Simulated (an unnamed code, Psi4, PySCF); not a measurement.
# IF: results and run times by method

IF (SMILES FI) has 2 atoms, and is taken here as neutral and with spin multiplicity 1. A geometry optimisation at the CCSD(T)/def2-TZVPD level (99 basis functions) finished in 5.1 min in the unnamed code, on 1 thread of an Arm Neoverse V2.

Neighbour distances: I–F 1.91 Å. Single points, computed with the unnamed code. Each one ran with 1 thread of an Arm Neoverse V2.

| Method | Basis | Energy (hartree) | Correlation energy (hartree) | HOMO–LUMO gap (eV) | Wall time | Notes |
| --- | --- | --- | --- | --- | --- | --- |
| SVWN5 | def2-TZVP (81 functions) | −396.52039 | – | 2.20 | 1.9 s | core potential |
| revPBE | def2-TZVP (81 functions) | −397.56967 | – | 2.34 | 2.5 s | core potential |
| r²SCAN | def2-TZVP (81 functions) | −397.63079 | – | 2.72 | 4.8 s | core potential |
| HF | def2-TZVP (81 functions) | −396.09895 | – | 11.10 | 1.4 s | core potential |
| B3LYP | def2-TZVP (81 functions) | −397.65549 | – | 4.06 | 3.6 s | core potential |
| PBE0 | def2-TZVP (81 functions) | −397.47438 | – | 4.56 | 3.3 s | core potential |
| ωB97M-V | def2-TZVP (81 functions) | −397.51701 | – | 8.98 | 22 s | core potential |
| PBE-QIDH | def2-TZVP (81 functions) | −397.30522 | – | – | 4.2 s | 5 frozen orbitals; core potential |
| MP2 | def2-TZVP (81 functions) | −396.84474 | −0.74580 | – | 1.6 s | 5 frozen orbitals; core potential |
| RPA@PBE | def2-TZVP (81 functions) | −397.06430 | −0.99246 | – | 4.5 s | 5 frozen orbitals; core potential |
| CCSD(T) | def2-TZVP (81 functions) | −396.83705 | −0.73810 | – | 5.7 s | 5 frozen orbitals; core potential |
| CCSDT | STO-3G (32 functions) | −6948.70786 | −0.04293 | – | 0.36 s | 19 frozen orbitals |
| CCSDT(Q) | STO-3G (32 functions) | −6948.70786 | −0.04293 | – | 0.40 s | 19 frozen orbitals |
| CCSDTQ | STO-3G (32 functions) | −6948.70786 | −0.04293 | – | 8.1 s | 19 frozen orbitals |
| full CI | STO-6G (32 functions) | −6984.56227 | – | – | 0.74 s | 24 frozen orbitals; low accuracy setting |

On like hardware and at like settings, PBE-QIDH/def2-TZVP took about 2.3 times as long as SVWN5/def2-TZVP, MP2/def2-TZVP about 0.86 times and RPA@PBE/def2-TZVP about 2.4 times. A ratio under one can come from fewer iterations or a quieter host. No ratio to SVWN5/def2-TZVP is drawn for some of the others, since the runs differ in settings. MP2/def2-TZVP gives 101 % of the correlation energy of CCSD(T)/def2-TZVP.

The geometry is the same as above. Single points, computed with PySCF 2.14.0. Hardware for each run: 1 thread of an Arm Neoverse V2.

| Method | Basis | Energy (hartree) | Correlation energy (hartree) | HOMO–LUMO gap (eV) | Dipole (D) | Notes |
| --- | --- | --- | --- | --- | --- | --- |
| PBE | def2-TZVP (81 functions) | −397.45683 | – | 2.30 | 1.77 | core potential |
| r²SCAN | def2-TZVP (81 functions) | −397.63079 | – | 2.72 | 1.81 | core potential |
| PBE0 | def2-TZVP (81 functions) | −397.47438 | – | 4.56 | 1.94 | core potential |
| B2PLYP | def2-TZVP (81 functions) | −397.33894 | – | – | – | 5 frozen orbitals; core potential |
| MP2 | def2-TZVPPD (99 functions) | −396.85144 | −0.75097 | – | – | 5 frozen orbitals; core potential |
| G₀W₀@HF | ANO-RCC-VTZP (98 functions) | – | – | 10.20 | – | sfX2C |
| CCSD(T) | def2-TZVP (81 functions) | −396.83705 | −0.73810 | – | – | 5 frozen orbitals; core potential |

The GW gap is that between quasiparticle levels.

Neighbour distances at the start: I–F 1.99 Å. Geometry optimisations, computed with the unnamed code. Settings: core potential.

| Method | Basis | Energy (hartree) | Correlation energy (hartree) | Dipole (D) | Wall time | Hardware |
| --- | --- | --- | --- | --- | --- | --- |
| PBE-D4 | def2-SVPD (58 functions) | −397.33166 | – | 2.03 | 2.9 s | 1 thread, Arm Neoverse V2 |
| r²SCAN-D4 | def2-TZVPD (99 functions) | −397.63269 | – | 1.75 | 8.6 s | 1 thread, Intel Xeon 6975P-C (Granite Rapids) |
| PBE0-D4 | def2-TZVPD (99 functions) | −397.47677 | – | 1.82 | 11 s | 1 thread, Arm Neoverse V2 |
| MP2 | def2-TZVPD (99 functions) | −396.85143 | −0.75098 | – | 2.2 min | 1 thread, Intel Xeon at 2.5 GHz (Skylake/Cascade Lake) |
| CCSD(T) | def2-TZVPD (99 functions) | −396.84414 | −0.74385 | – | 5.1 min | 1 thread, Arm Neoverse V2 |

No ratio to PBE-D4/def2-SVPD is drawn for the higher levels, since the runs differ in hardware or settings. A busy host probably lengthened the run of MP2/def2-TZVPD.

Neighbour distances: I–F 1.91 Å. Single points, run with Psi4 1.11. Settings: def2-TZVP (81 functions); core potential.

| Method | Energy (hartree) | Correlation energy (hartree) | HOMO–LUMO gap (eV) | Dipole (D) | Hardware | Notes |
| --- | --- | --- | --- | --- | --- | --- |
| PBE | −397.45683 | – | 2.30 | 1.77 | 1 thread, AMD EPYC 9R45 (Zen 5) |  |
| r²SCAN | −397.63055 | – | 2.72 | 1.81 | 1 thread, AMD EPYC 9R45 (Zen 5) |  |
| HF | −396.09895 | – | 11.10 | 2.37 | 1 thread, AMD EPYC 7R43 (Zen 3) | also forces |
| B3LYP | −397.65549 | – | 4.06 | 1.97 | 1 thread, AMD EPYC 7R43 (Zen 3) |  |
| B2PLYP | −397.33894 | – | – | – | 1 thread, AMD EPYC 7R43 (Zen 3) | 5 frozen orbitals; density fitting for correlation |
| MP2 | −396.84474 | −0.74580 | – | – | 1 thread, AMD EPYC 7R43 (Zen 3) | 5 frozen orbitals |
| MP3 | −396.80758 | −0.70864 | – | – | 1 thread, AMD EPYC 7R43 (Zen 3) | 5 frozen orbitals |
| CCSD | −396.81946 | −0.72051 | – | – | 1 thread, AMD EPYC 7R43 (Zen 3) | 5 frozen orbitals |

MP2 gives 104 % of the correlation energy of CCSD.

The CCSD(T)/def2-TZVPD run was launched with `dft run input.yaml --threads 1 --pin off --max-ram 2560MiB --backend cpu --events-out ev --progress --plain --runs-dir out`.

Each time is the wall time of a single run on a host shared with other jobs, which makes it rough. The times of the unnamed code are those of a development build of December 2026. Unless noted, its times include a search for a lower state from other starts. The results hold for the settings shown, and need not be converged.
